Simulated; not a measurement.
# C4H7Cu: results and run times by method

C4H7Cu has 12 atoms, and is taken here with a charge of −1 and with spin multiplicity 2. A run at the PBE0-D4/def2-TZVPD level (259 basis functions) finished in 14 s, on 2 threads of an AMD EPYC 7R13 (Zen 3). Every run below took under a minute.

Neighbour distances: Cu–C 1.89 to 2.05 Å, C–C 1.35 to 1.37 Å, C–H 1.10 to 1.11 Å. Single points, computed with an electronic-structure code. Settings: def2-TZVPD (259 functions); unrestricted; no search from other starts. Each one ran with 2 threads of an AMD EPYC 7R13 (Zen 3).
- PBE-D4 (started from an earlier run): 7.5 s; energy −1796.72856 hartree
- r²SCAN-D4 (started from an earlier run): 17 s; energy −1797.06875 hartree
- PBE0-D4: 14 s; energy −1796.73060 hartree

No ratio to PBE-D4 is drawn for r²SCAN-D4 or PBE0-D4, because of different settings or a start from an earlier run. The highest filled level lies above zero in at least one run, where the extra charge is then held only by the finite basis.

The PBE0-D4 run was launched with `dft run in.yaml --threads 2 --pin off --events-out ev --progress --plain --max-ram 32768MiB --backend cpu`.

Times are wall-clock times, each measured once on a shared host, where other jobs can slow it. The times of the program are those of a development build of December 2026. Results belong to these settings; their convergence is not shown here.
